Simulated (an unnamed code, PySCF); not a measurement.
# How long does PBE0 take for C5H2N2?

C5H2N2 (SMILES C#CC(C#N)C#N) has 9 atoms, and is taken here as neutral and with spin multiplicity 1. A TDDFT calculation at the PBE0/def2-SVPD level (156 basis functions) needed 15 s in PySCF, on 1 thread of an Intel Xeon Platinum 8488C (Sapphire Rapids).

Neighbour distances: C–N 1.14 Å, C–C 1.20 to 1.46 Å, C–H 1.05 to 1.10 Å. Single points, computed with the unnamed code. Hardware for each run: 2 threads of an Intel Xeon at 2.7 GHz.

| Method | Basis | Energy (hartree) | Notes |
| --- | --- | --- | --- |
| r²SCAN-D4 | def2-SVP (108 functions) | −300.68931 | no search from other starts |
| HF | STO-3G (37 functions) | −295.51113 |  |

Neighbour distances: C–N 1.14 Å, C–C 1.20 to 1.46 Å, C–H 1.05 to 1.10 Å. TDDFT calculation with polarisability, run with PySCF 2.14.0 (with in-house routines). Settings: def2-SVPD (156 functions); density fitting. PBE0 (6 singlets and 2 triplets) took 15 s on 1 thread of an Intel Xeon Platinum 8488C (Sapphire Rapids). Result: lowest singlet excitation 6.62 eV, HOMO–LUMO gap 8.63 eV.

The r²SCAN-D4/def2-SVP run was launched with `dft run input.yaml --threads 2 --pin off --max-ram 4350MiB --events-out events.jsonl --progress --plain --runs-dir runs`.

Each time is the wall time of a single run on a host shared with other jobs, which makes it rough. The results hold for the settings shown, and need not be converged.
